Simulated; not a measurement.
What r²SCAN and CCSD(T) cost for C3H7Ge

C3H7Ge (SMILES C1[CH2][GeH][CH2]1) has 11 atoms, and is taken here as neutral and with spin multiplicity 2. A run at the CCSD(T)/def2-SVP level (109 basis functions) took 49 s, on 2 threads of an Arm Neoverse V1. Every run below took under a minute.

Neighbour distances: Ge–C 2.02 Å, C–C 1.55 Å, Ge–H 1.57 Å, C–H 1.10 to 1.11 Å. Single points, run with an electronic-structure code. Settings: unrestricted. Each one ran with 2 threads of an Arm Neoverse V1.

Method   Basis                       Energy (hartree)  Correlation energy (hartree)  Dipole (D)  Wall time  Notes
PBE0     def2-TZVPD (228 functions)  −2195.10375       –                             0.72        15 s       also forces
MP2      def2-TZVPP (239 functions)  −2193.78169       −0.75678                      –           11 s       12 frozen orbitals
CCSD(T)  def2-SVP (109 functions)    −2193.33342       −0.70149                      –           49 s       12 frozen orbitals

No ratio to PBE0/def2-TZVPD is drawn for MP2/def2-TZVPP or CCSD(T)/def2-SVP, since the runs differ in settings.

Another geometry was used too. Neighbour distances: Ge–C 2.05 Å, C–C 1.52 to 1.53 Å, Ge–H 1.60 Å, C–H 1.09 to 1.10 Å. Single point, computed with an electronic-structure code. Settings: def2-SVP (109 functions); unrestricted; no search from other starts. r²SCAN-D4 took 5.4 s on 2 threads of an Arm Neoverse V1. Result: energy −2195.03836 hartree.

The CCSD(T)/def2-SVP run was launched with:
    dft run input.yaml --threads 2 --pin off --max-ram 4350MiB --events-out events.jsonl --progress --plain --runs-dir runs

Each time is the wall time of a single run on a host shared with other jobs, which makes it rough. The times of the program are those of a development build of December 2026. Unless noted, its times include a search for a lower state from other starts. Results belong to these settings; their convergence is not shown here.
